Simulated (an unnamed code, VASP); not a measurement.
# The cost of calculations on Hf5N4

The system is a slab of composition Hf5N4. A run at the r²SCAN level (9 atoms, 12×12×1 k mesh) needed 14 min in VASP, with 1 MPI rank on an Intel Xeon 6975P-C (Granite Rapids).

Cell: 9 atoms, edges of 3.183, 3.183 and 25.396 Å, angles of 90°, 90° and 120°. Single points with forces and stress, computed with VASP 6.6.1. Settings: plane waves to 520 eV with PAW (Hf_pv, N); a 12×12×1 k mesh; no spin polarisation.
- PBE (also fields on a grid): 6.4 min with 1 MPI rank on an AMD EPYC 9R45 (Zen 5); no gap, largest force 0.776 eV/Å
- r²SCAN: 14 min with 1 MPI rank on an Intel Xeon 6975P-C (Granite Rapids); no gap, largest force 0.873 eV/Å

No cost ratio is given, since the runs differ in hardware and settings. The forces show that the atoms are well away from equilibrium. The time of r²SCAN includes a first step with PBE, which took 2.1 min.

Another structure of this composition, at the start: 9 atoms, edges of 3.200, 3.200 and 25.451 Å, angles of 90°, 90° and 120°. Relaxation of the atoms, run with the unnamed code. Further output: fields on a grid. Settings: plane waves to 500 eV with PAW; a 12×12×1 k mesh; no spin polarisation; r²SCAN. Result: no gap.

Each step of the r²SCAN (VASP) run was launched with `mpirun -np 1 vasp_std > vasp.out`.

Each time is the wall time of a single run on a host shared with other jobs, which makes it rough. The unnamed code was a development build of December 2026. The results hold for the settings shown, and need not be converged.
